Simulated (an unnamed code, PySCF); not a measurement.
# Timings for C6H7F: CCSD(T) and more

C6H7F (SMILES FCC1=CC=CC1) has 14 atoms, and is taken here as neutral and with spin multiplicity 1. A run at the CCSD(T)/def2-SVP level (133 basis functions) finished in 23 s in the unnamed code, on 4 threads of an Arm Neoverse V1.

Neighbour distances: C–F 1.38 Å, C–C 1.34 to 1.50 Å, C–H 1.07 to 1.10 Å. NMR calculations, run with PySCF 2.14.0 (with in-house routines). Settings: density fitting. Hardware for each run: 1 thread of an Intel Xeon Platinum 8488C (Sapphire Rapids).
- revPBE (pcJ-1, 259 functions): mean C shielding 65.5 ppm, mean H shielding 26.44 ppm, HOMO–LUMO gap 3.76 eV
- CAM-B3LYP (ANO-RCC-VDZP, 133 functions): mean C shielding 75.1 ppm, mean H shielding 26.43 ppm, HOMO–LUMO gap 8.14 eV
- PBE0 (pcSseg-1, 154 functions; also field gradients): mean C shielding 69.2 ppm, mean H shielding 26.31 ppm, HOMO–LUMO gap 5.71 eV

No ratio to revPBE/pcJ-1 is drawn for CAM-B3LYP/ANO-RCC-VDZP or PBE0/pcSseg-1, since the runs differ in settings.

Another geometry was used too. Neighbour distances: C–F 1.39 Å, C–C 1.35 to 1.51 Å, C–H 1.09 to 1.11 Å. Single points, computed with the unnamed code. Each one ran with 4 threads of an Arm Neoverse V1.
- MP2 (def2-TZVPP, 315 functions; 7 frozen orbitals): 8.1 s; energy −332.02332 hartree, correlation energy −1.21571 hartree
- CCSD(T) (def2-SVP, 133 functions; 7 frozen orbitals): 23 s; energy −331.50036 hartree, correlation energy −1.07033 hartree

Neighbour distances: C–F 1.38 Å, C–C 1.34 to 1.50 Å, C–H 1.07 to 1.10 Å. Single point, computed with the unnamed code. Settings: def2-SVP (133 functions); no search from other starts. r²SCAN-D4 took 1.7 s on 4 threads of an Arm Neoverse V1. Result: energy −332.21871 hartree.

The CCSD(T)/def2-SVP run was launched with `dft run input.yaml --threads 4 --pin off --max-ram 7830MiB --events-out events.jsonl --progress --plain --runs-dir runs`.

Times are wall-clock times, each measured once on a shared host, where other jobs can slow it. The times of the unnamed code are those of a development build of December 2026. Unless noted, its times include a search for a lower state from other starts. The results hold for the settings shown, and need not be converged.
